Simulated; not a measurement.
# What PBE and HSE06 cost for Si48H18

The system is a slab of composition Si48H18. A run at the HSE06-D3(BJ) level (66 atoms, 1×1×1 k mesh) took 5.7 s, on one NVIDIA H100 GPU and 4 threads of an AMD EPYC 7R13 (Zen 3). Every run below took under ten seconds.

Cell: 66 atoms, edges of 10.862, 10.862 and 23.428 Å, angles of 90°. Single points, computed with an electronic-structure code. Settings: a 1×1×1 k mesh; no spin polarisation. Hardware for each run: one NVIDIA H100 GPU and 4 threads of an AMD EPYC 7R13 (Zen 3).
- PBE (plane waves to 420 eV with PAW; also forces): 2.2 s; gap 0.50 eV, largest force 0.385 eV/Å
- RPBE (plane waves to 420 eV with PAW; also forces): 2.0 s; gap 0.51 eV, largest force 0.457 eV/Å
- r²SCAN (plane waves to 500 eV with PAW; also forces): 3.6 s; gap 0.58 eV, largest force 0.493 eV/Å
- HSE06-D3(BJ) (plane waves to 420 eV with PAW): 5.7 s; gap 0.87 eV

No ratio to PBE is drawn for r²SCAN or HSE06-D3(BJ), since the runs differ in settings. The gap is 0.37 eV wider with HSE06-D3(BJ) than with PBE.

Times are wall-clock times, each measured once on a shared host, where other jobs can slow it. Other jobs may have used the GPU too. The program was a development build of December 2026, and later builds may differ in speed. Gaps lie between the cell's highest filled and lowest empty level on the k mesh. Results belong to these settings; their convergence is not shown here.
